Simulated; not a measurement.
What PBE and CCSD(T) cost for Y3O3

Y3O3 has 6 atoms, and is taken here with a charge of +1 and with spin multiplicity 1. A run at the CCSD(T)/def2-SVP level (135 basis functions) needed 49 s, on 4 threads of an Arm Neoverse V1, building on an earlier run. Every run below took under a minute.

Neighbour distances: Y–Y 3.17 to 3.27 Å, Y–O 1.99 to 2.18 Å. Single points, run with an electronic-structure code. Settings: no search from other starts. Hardware for each run: 4 threads of an Arm Neoverse V1.

Method     Basis                      Energy (hartree)  Correlation energy (hartree)  HOMO–LUMO gap (eV)  Wall time  Notes
PBE-D4     def2-TZVP (213 functions)  −340.69576        –                             1.46                4.4 s      core potential; started from an earlier run; also forces
r²SCAN-D4  def2-TZVP (213 functions)  −340.84319        –                             1.62                8.5 s      core potential; started from an earlier run
HF         STO-3G (96 functions)      −10114.32775      –                             6.35                1.6 s
HSE06-D4   def2-TZVP (213 functions)  −340.60940        –                             1.82                4.6 s      core potential; started from an earlier run
PBE0-D4    def2-TZVP (213 functions)  −340.62184        –                             2.50                4.8 s      core potential; started from an earlier run
ωB97M-V    def2-TZVP (213 functions)  −340.60868        –                             5.06                17 s       core potential; started from an earlier run
B2PLYP     def2-TZVP (213 functions)  −340.51002        –                             –                   8.5 s      3 frozen orbitals; core potential; started from an earlier run
MP2        def2-TZVP (213 functions)  −339.93741        −1.44560                      –                   4.4 s      3 frozen orbitals; core potential; started from an earlier run
CCSD(T)    def2-SVP (135 functions)   −339.34327        −1.15271                      –                   49 s       3 frozen orbitals; core potential; started from an earlier run

No ratio to PBE-D4/def2-TZVP is drawn for the higher levels, since the runs differ in settings.

The CCSD(T)/def2-SVP run was launched with:
    dft run in.yaml --threads 4 --pin off --events-out ev --progress --plain --max-ram 4787MiB

Times are wall-clock times, each measured once on a shared host, where other jobs can slow it. The program was a development build of December 2026, and later builds may differ in speed. Results belong to these settings; their convergence is not shown here.
